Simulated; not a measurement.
# Al36CN35H at 3 levels of theory: results, times and hardware

The system is a supercell of composition Al36CN35H with a charge of +1 per cell. A run at the HSE06 level (73 atoms, 1×1×1 shifted k mesh) needed 3.8 min, on 8 threads of an Arm Neoverse V2, building on an earlier run. Every run below took under five minutes.

Cell: 73 atoms, edges of 9.389, 9.389 and 10.035 Å, angles of 90°, 90° and 120°, 10.49 Å³ per atom. Single points with forces, computed with an electronic-structure code. Settings: spin-polarised; total moment held. Hardware for each run: 8 threads of an Arm Neoverse V2.
- PBE (plane waves to 420 eV with PAW (an earlier set); 2×2×2 shifted mesh; started from an earlier run; also populations, field gradients and analysis of states): 63 s; gap 0.25 eV, largest force 0.160 eV/Å, net moment 1.00 μB
- r²SCAN (plane waves to 500 eV with PAW (an earlier set); 1×1×1 shifted mesh): 26 s; gap 0.70 eV, largest force 0.379 eV/Å, net moment 1.00 μB
- HSE06 (plane waves to 420 eV with PAW (an earlier set); 1×1×1 shifted mesh; started from an earlier run; also populations, field gradients and analysis of states): 3.8 min; gap 1.39 eV, largest force 0.684 eV/Å, net moment 1.00 μB

No ratio to PBE is drawn for r²SCAN or HSE06, since the runs differ in settings.

The HSE06 run was launched with `dft run input.yaml --threads 8 --pin off --max-ram 19783MiB --backend cpu --events-out ev --progress --plain --runs-dir out`.

Each time is the wall time of a single run on a host shared with other jobs, which makes it rough. The times of the program are those of a development build of December 2026. With spin, its times can include a search for a lower state. Gaps lie between the cell's highest filled and lowest empty level on the k mesh. The 1×1×1 mesh is coarse, and a denser one would cost more. The results hold for the settings shown, and need not be converged.
